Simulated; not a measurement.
# C2H5AlF: results and run times by method

C2H5AlF has 9 atoms, and is taken here with a charge of +1 and with spin multiplicity 1. A run at the CCSD(T)/def2-SVP level (85 basis functions) finished in 6.3 s, on 1 thread of an Arm Neoverse V1.

Neighbour distances: Al–F 1.87 Å, Al–C 1.90 to 1.91 Å, C–F 1.56 Å, C–H 1.10 Å. Single points, computed with an electronic-structure code. Settings: def2-SVP (85 functions). Each one ran with 1 thread of an Arm Neoverse V1.

| Method | Energy (hartree) | Correlation energy (hartree) | Wall time | Notes |
| --- | --- | --- | --- | --- |
| BLYP | −420.93850 | – | 1.9 s |  |
| PBE | −420.64514 | – | 1.9 s |  |
| r²SCAN | −420.86830 | – | 5.1 s |  |
| HF | −419.51730 | – | 1.8 s |  |
| B3LYP | −421.01245 | – | 3.3 s |  |
| PBE0-D4 | −420.68375 | – | 2.2 s |  |
| ωB97M-V | −420.89908 | – | 10 s |  |
| B2PLYP | −420.70114 | – | 3.9 s | 8 frozen orbitals |
| MP2 | −420.03175 | −0.51445 | 1.8 s | 8 frozen orbitals |
| RPA@PBE | −420.32829 | −0.84699 | 4.2 s | 8 frozen orbitals |
| CCSD(T) | −420.08401 | −0.56670 | 6.3 s | 8 frozen orbitals |

With matching settings and hardware, ωB97M-V took about 5.4 times as long as PBE, B2PLYP about 2.1 times and MP2 about as long. No ratio to PBE is drawn for RPA@PBE or CCSD(T), because of different settings or searches for a lower state. MP2 gives 91 % of the correlation energy of CCSD(T).

The CCSD(T) run was launched with `dft run run.yaml --threads 1 --pin off --max-ram 3480MiB --events-out events.jsonl --progress --plain --runs-dir runs`.

Times are wall-clock times, each measured once on a shared host, where other jobs can slow it. The times of the program are those of a development build of December 2026. Unless noted, its times include a search for a lower state from other starts. Results belong to these settings; their convergence is not shown here.
